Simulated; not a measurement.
# The cost of calculations on Ga32N31Cl

The system is a supercell of composition Ga32N31Cl. A run at the HSE06 level (64 atoms, 1×1×1 shifted k mesh) finished in 14 s, on one NVIDIA GB200 GPU and 8 threads of an Arm Neoverse V2.

Cell: 64 atoms, edges of 8.996 Å, angles of 90°, 11.38 Å³ per atom. Single point with forces, populations and analysis of states, run with an electronic-structure code. Settings: plane waves to 420 eV with PAW; a 1×1×1 shifted k mesh; no spin polarisation; symmetry off. HSE06 took 14 s on one NVIDIA GB200 GPU and 8 threads of an Arm Neoverse V2. Result: gap 0.96 eV, largest force 0.121 eV/Å.

At one k point in this cell, the results of HSE06 may be off.

Starting cell: 64 atoms, edges of 8.996 Å, angles of 90°, 11.38 Å³ per atom. Its atoms' positions may differ from those above. Relaxation of the atoms, run with an electronic-structure code. Further output: populations. Settings: plane waves to 420 eV with PAW; a 1×1×1 shifted k mesh; no spin polarisation; symmetry off. PBEsol took 4.7 s on one NVIDIA GB200 GPU and 8 threads of an Arm Neoverse V2. Result: gap 0.68 eV.

The HSE06 run was launched with `dft run in.yaml --threads 8 --pin off --max-ram 118750MiB --runs-dir r --events-out ev --progress --plain --backend cuda --devices 0, --max-vram 170GiB`.

Times are wall-clock times, each measured once on a host shared with other jobs, which makes it rough. Other jobs may have used the GPU too. The program was a development build of December 2026, and later builds may differ in speed. Gaps lie between the cell's highest filled and lowest empty level on the k mesh. The 1×1×1 mesh is coarse, and a denser one would cost more. The results hold for the settings shown, and need not be converged.
